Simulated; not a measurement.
# How long does r²SCAN take for Sr5Cd3?

The system is a crystal of composition Sr5Cd3. A relaxation of cell and atoms at the r²SCAN level (16 atoms, 6×6×6 k mesh) needed 11 min, on 4 threads of an Intel Xeon at 2.5 GHz (Skylake/Cascade Lake).

Starting cell: 16 atoms, space group I4/mcm, edges of 10.287 Å, angles of 129.5°, 129.5° and 74.2°, 39.47 Å³ per atom. Relaxations of cell and atoms, run with an electronic-structure code. Settings: a 6×6×6 k mesh; no spin polarisation.
- PBE (plane waves to 420 eV with PAW): 3.4 min on 4 threads of an Arm Neoverse V2; relaxed volume 39.85 Å³/atom, no gap
- r²SCAN (plane waves to 500 eV with PAW): 11 min on 4 threads of an Intel Xeon at 2.5 GHz (Skylake/Cascade Lake); relaxed volume 39.47 Å³/atom, no gap

No cost ratio is given, since the runs differ in hardware and settings.

The r²SCAN run was launched with `dft run input.yaml --threads 4 --pin off --max-ram 8192MiB --backend cpu --events-out ev --progress --plain --runs-dir out`.

Each time is the wall time of a single run on a shared host, where other jobs can slow it. The program was a development build of December 2026, and later builds may differ in speed. Results belong to these settings; their convergence is not shown here.
